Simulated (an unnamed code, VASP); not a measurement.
# The cost of calculations on PdZnF6

The system is a crystal of composition PdZnF6. A relaxation of cell and atoms at the r²SCAN+rVV10 level (8 atoms, 8×4×4 k mesh) took 2.9 min in the unnamed code, on 4 threads of an Arm Neoverse V2.

Starting cell: 8 atoms, space group Amm2, edges of 3.357, 6.414 and 6.414 Å, angles of 56.3°, 90° and 90°, 14.36 Å³ per atom. Relaxation of cell and atoms, computed with the unnamed code. Settings: plane waves to 500 eV with PAW; an 8×4×4 k mesh; no spin polarisation. r²SCAN+rVV10 took 2.9 min on 4 threads of an Arm Neoverse V2. Result: relaxed volume 13.15 Å³/atom, no gap.

The cell is the same as at the start above. Single point with forces and stress, computed with VASP 6.6.1. Settings: plane waves to 600 eV with PAW (F, Pd, Zn); a 6×4×4 k mesh; no spin polarisation; PBEsol. Result: no gap, pressure 0.1 GPa, largest force 0.111 eV/Å.

The r²SCAN+rVV10 run was launched with `dft run input.yaml --threads 4 --pin off --max-ram 4608MiB --backend cpu --events-out ev --progress --plain --runs-dir out`.

Times are wall-clock times, each measured once on a host shared with other jobs, which makes it rough. The unnamed code was a development build of December 2026, and later builds may differ in speed. Results belong to these settings; their convergence is not shown here.
